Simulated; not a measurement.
# Timings for CH2ClGeSi: PBE0, CCSD(T) and more

CH2ClGeSi (SMILES [CH2]1[Si]2[Cl]->[Ge]12) has 6 atoms, and is taken here as neutral and with spin multiplicity 2. A run at the CCSD(T)/def2-SVP level (92 basis functions) took 17 s, on 2 threads of an Intel Xeon at 2.7 GHz. Every run below took under a minute.

Neighbour distances include: Ge–Cl 2.53 Å, Ge–Si 2.67 Å, Ge–C 2.09 Å, Si–Cl 2.36 Å. Single points, run with an electronic-structure code. Settings: unrestricted. Each one ran with 2 threads of an Intel Xeon at 2.7 GHz.

| Method | Basis | Energy (hartree) | Correlation energy (hartree) | Dipole (D) | Wall time | Notes |
| --- | --- | --- | --- | --- | --- | --- |
| PBE0 | def2-TZVPD (198 functions) | −2865.44457 | – | 1.92 | 12 s | also forces |
| MP2 | def2-TZVPP (191 functions) | −2863.52658 | −0.68311 | – | 13 s | 20 frozen orbitals |
| CCSD(T) | def2-SVP (92 functions) | −2862.88423 | −0.60856 | – | 17 s | 20 frozen orbitals |

No ratio to PBE0/def2-TZVPD is drawn for MP2/def2-TZVPP or CCSD(T)/def2-SVP, since the runs differ in settings.

The CCSD(T)/def2-SVP run was launched with `dft run input.yaml --threads 2 --pin off --max-ram 4350MiB --events-out events.jsonl --progress --plain --runs-dir runs`.

Each time is the wall time of a single run on a host shared with other jobs, which makes it rough. The times of the program are those of a development build of December 2026. Unless noted, its times include a search for a lower state from other starts. The results hold for the settings shown, and need not be converged.
